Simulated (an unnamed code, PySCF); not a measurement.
# Timings for C5H4OS2: CCSD(T) and more

C5H4OS2 (SMILES C=Cc1csc(=O)s1) has 12 atoms, and is taken here as neutral and with spin multiplicity 1. A run at the CCSD(T)/def2-SVP level (140 basis functions) took 19 s in the unnamed code, on 4 threads of an Arm Neoverse V2.

Neighbour distances: C–S 1.73 to 1.78 Å, C–O 1.19 Å, C–C 1.33 to 1.44 Å, C–H 1.07 to 1.08 Å. NMR calculations, run with PySCF 2.14.0 (with in-house routines). Settings: density fitting. Each run used 1 thread of an Arm Neoverse V1.

| Method | Basis | Mean C shielding (ppm) | Mean H shielding (ppm) | HOMO–LUMO gap (eV) | Notes |
| --- | --- | --- | --- | --- | --- |
| PW91 | def2-SVP (140 functions) | 57.0 | 25.95 | 3.36 |  |
| PBE0 | pcSseg-1 (170 functions) | 42.6 | 25.67 | 5.16 | also field gradients |

Another geometry was used too. Neighbour distances: C–S 1.73 to 1.81 Å, C–O 1.20 Å, C–C 1.35 to 1.45 Å, C–H 1.09 to 1.10 Å. Single points, run with the unnamed code. Each one ran with 4 threads of an Arm Neoverse V2.

| Method | Basis | Energy (hartree) | Correlation energy (hartree) | Wall time | Notes |
| --- | --- | --- | --- | --- | --- |
| MP2 | def2-TZVPP (326 functions) | −1063.04424 | −1.36231 | 8.4 s | 16 frozen orbitals |
| CCSD(T) | def2-SVP (140 functions) | −1062.28423 | −1.19139 | 19 s | 16 frozen orbitals |

No cost ratio is given, since the runs differ in settings.

Another geometry was used too. Neighbour distances: C–S 1.73 to 1.78 Å, C–O 1.19 Å, C–C 1.33 to 1.45 Å, C–H 1.07 to 1.08 Å. Single point, computed with the unnamed code. Settings: def2-SVP (140 functions); no search from other starts. r²SCAN-D4 took 1.7 s on 4 threads of an Arm Neoverse V2. Result: energy −1063.87740 hartree.

The CCSD(T)/def2-SVP run was launched with `dft run input.yaml --threads 4 --pin off --max-ram 7830MiB --events-out events.jsonl --progress --plain --runs-dir runs`.

Times are wall-clock times, each measured once on a host shared with other jobs, which makes it rough. The times of the unnamed code are those of a development build of December 2026. Unless noted, its times include a search for a lower state from other starts. The results hold for the settings shown, and need not be converged.
